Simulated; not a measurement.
# MnO at 11 levels of theory: results, times and hardware

MnO has 2 atoms, and is taken here with a charge of +1 and with spin multiplicity 3, which need not be its ground state. A run at the CCSD(T)/def2-SVP level (45 basis functions) finished in 50 s, on 1 thread of an Arm Neoverse V1. Every run below took under five minutes.

Neighbour distances: Mn–O 1.48 Å. Single points, computed with an electronic-structure code. Settings: def2-SVP (45 functions). Each run used 1 thread of an Arm Neoverse V1.

| Method | Energy (hartree) | Correlation energy (hartree) | Wall time | Notes |
| --- | --- | --- | --- | --- |
| LDA | −1222.72921 | – | 13 s | unrestricted |
| PBE | −1225.31916 | – | 61 s | unrestricted |
| B97M-V | −1225.31514 | – | 1.7 min | unrestricted |
| r²SCAN | −1225.56116 | – | 54 s | unrestricted |
| HF | −1224.01185 | – | 11 s | unrestricted |
| B3LYP | −1225.62991 | – | 40 s | unrestricted |
| PBE0 | −1225.30409 | – | 38 s | unrestricted |
| ωB97M-V | −1225.50736 | – | 86 s | unrestricted |
| B2PLYP | −1225.25408 | – | 1.8 min | 10 frozen orbitals; unrestricted |
| RPA@PBE | −1224.49174 | −0.59419 | 80 s | 10 frozen orbitals; unrestricted |
| CCSD(T) | −1224.35872 | −0.42353 | 50 s | 10 frozen orbitals; restricted open-shell |

No ratio to PBE is drawn for the higher levels, because of different settings or searches for a lower state. ⟨S²⟩ of the unrestricted determinant reaches 3.77, against 2.00 for a pure spin state. The T1 diagnostic reaches 0.067, so coupled cluster is less dependable here than usual.

The CCSD(T) run was launched with `dft run in.yaml --threads 1 --pin off --events-out ev --progress --plain --max-ram 2393MiB`.

Times are wall-clock times, each measured once on a shared host, where other jobs can slow it. The times of the program are those of a development build of December 2026. Unless noted, its times include a search for a lower state from other starts. The results hold for the settings shown, and need not be converged.
